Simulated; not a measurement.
# Timings for C2H6ClMoNO: PBE0, CCSD(T) and more

C2H6ClMoNO (SMILES C[N]=[Mo]([CH3])(=[O])[Cl]) has 12 atoms, and is taken here as neutral and with spin multiplicity 3, which need not be its ground state. A run at the CCSD(T)/def2-SVP level (135 basis functions) finished in 6.9 min, on 2 threads of an Arm Neoverse V2.

Neighbour distances include: Mo–Cl 2.31 Å, Mo–O 1.66 Å, Mo–N 1.90 Å, Mo–C 2.10 Å. Single points, run with an electronic-structure code. Settings: unrestricted; core potential. Each run used 2 threads of an Arm Neoverse V2.
- MP2 (def2-TZVPP, 306 functions; 9 frozen orbitals): 1.9 min; energy −737.20437 hartree, correlation energy −1.50959 hartree
- CCSD(T) (def2-SVP, 135 functions; 9 frozen orbitals): 6.9 min; energy −736.46231 hartree, correlation energy −1.20572 hartree

No ratio is drawn from the two times, since the runs differ in settings.

Another geometry was used too. Neighbour distances include: Mo–Cl 2.29 Å, Mo–O 1.67 Å, Mo–N 1.71 Å, Mo–C 2.10 Å. Single point, computed with an electronic-structure code. Settings: def2-SVPD (192 functions); unrestricted; core potential. PBE0 took 40 s on 2 threads of an Arm Neoverse V2. Result: energy −737.50954 hartree.

The CCSD(T)/def2-SVP run was launched with `dft run input.yaml --threads 2 --pin off --max-ram 6090MiB --events-out events.jsonl --progress --plain --runs-dir runs`.

Times are wall-clock times, each measured once on a host shared with other jobs, which makes it rough. The program was a development build of December 2026, and later builds may differ in speed. Unless noted, its times include a search for a lower state from other starts. Results belong to these settings; their convergence is not shown here.
